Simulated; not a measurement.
# How long does CCSD(T) take for C2H2AlO?

C2H2AlO (SMILES C=[C]1[O][Al]1) has 6 atoms, and is taken here as neutral and with spin multiplicity 2. A run at the CCSD(T)/def2-TZVPP level (163 basis functions) needed 2.6 min, on 2 threads of an Arm Neoverse N1. Every run below took under five minutes.

Neighbour distances include: Al–O 1.84 Å, Al–C 2.21 Å, C–O 1.29 Å, C–C 1.31 Å. Single points, computed with an electronic-structure code. Settings: def2-TZVPP (163 functions); unrestricted. Hardware for each run: 2 threads of an Arm Neoverse N1.

| Method | Energy (hartree) | Correlation energy (hartree) | Wall time | Notes |
| --- | --- | --- | --- | --- |
| PBE-D4 | −394.76548 | – | 5.5 s |  |
| r²SCAN-D4 | −394.96151 | – | 13 s |  |
| B3LYP-D4 | −395.10367 | – | 7.0 s |  |
| PBE0-D4 | −394.78430 | – | 7.0 s |  |
| ωB97M-V | −395.00498 | – | 21 s |  |
| CCSD(T) | −394.32798 | −0.63531 | 2.6 min | 8 frozen orbitals |

No ratio to PBE-D4 is drawn for the higher levels, because of different settings or searches for a lower state.

The CCSD(T) run was launched with `dft run in.yaml --threads 2 --pin off --events-out ev --progress --plain --max-ram 4352MiB`.

Each time is the wall time of a single run on a host shared with other jobs, which makes it rough. The times of the program are those of a development build of December 2026. Unless noted, its times include a search for a lower state from other starts. Results belong to these settings; their convergence is not shown here.
